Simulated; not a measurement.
# What PBE and CCSD(T) cost for AgHBr

AgHBr has 3 atoms, and is taken here with a charge of +1 and with spin multiplicity 1. A run at the CCSD(T)/def2-TZVPPD level (130 basis functions) finished in 14 s, on 2 threads of an Arm Neoverse V1. Every run below took under a minute.

Neighbour distances: Ag–Br 2.59 Å, Br–H 1.43 Å. Single points, run with an electronic-structure code. Settings: core potential. Each run used 2 threads of an Arm Neoverse V1.

| Method | Basis | Energy (hartree) | Correlation energy (hartree) | HOMO–LUMO gap (eV) | Wall time | Notes |
| --- | --- | --- | --- | --- | --- | --- |
| PBE-D4 | def2-TZVPPD (130 functions) | −2721.10821 | – | – | 1.7 s |  |
| revPBE-D4 | def2-TZVPPD (130 functions) | −2721.32889 | – | – | 1.7 s |  |
| B97M-V | def2-TZVPPD (130 functions) | −2721.01346 | – | – | 8.5 s |  |
| r²SCAN-D4 | def2-TZVPPD (130 functions) | −2721.51620 | – | – | 4.0 s |  |
| B3LYP-D4 | def2-TZVPPD (130 functions) | −2721.57084 | – | – | 2.7 s |  |
| PBE0-D4 | def2-TZVPPD (130 functions) | −2721.18630 | – | 6.07 | 2.4 s |  |
| ωB97M-V | def2-TZVPPD (130 functions) | −2721.27819 | – | – | 9.0 s |  |
| B2PLYP | def2-TZVPPD (130 functions) | −2721.01953 | – | – | 4.4 s | 9 frozen orbitals |
| MP2 | def2-QZVPPD (219 functions) | −2720.27469 | −1.32029 | – | 7.0 s | 9 frozen orbitals |
| CCSD(T) | def2-TZVPPD (130 functions) | −2719.83384 | −0.93037 | – | 14 s | 9 frozen orbitals |

With matching settings and hardware, ωB97M-V/def2-TZVPPD took about 5.3 times as long as PBE-D4/def2-TZVPPD, B2PLYP/def2-TZVPPD about 2.6 times and CCSD(T)/def2-TZVPPD about 8.2 times. No ratio to PBE-D4/def2-TZVPPD is drawn for MP2/def2-QZVPPD, since the runs differ in settings.

The CCSD(T)/def2-TZVPPD run was launched with `dft run in.yaml --threads 2 --pin off --events-out ev --progress --plain --max-ram 5222MiB`.

Each time is the wall time of a single run on a shared host, where other jobs can slow it. The program was a development build of December 2026, and later builds may differ in speed. Unless noted, its times include a search for a lower state from other starts. The results hold for the settings shown, and need not be converged.
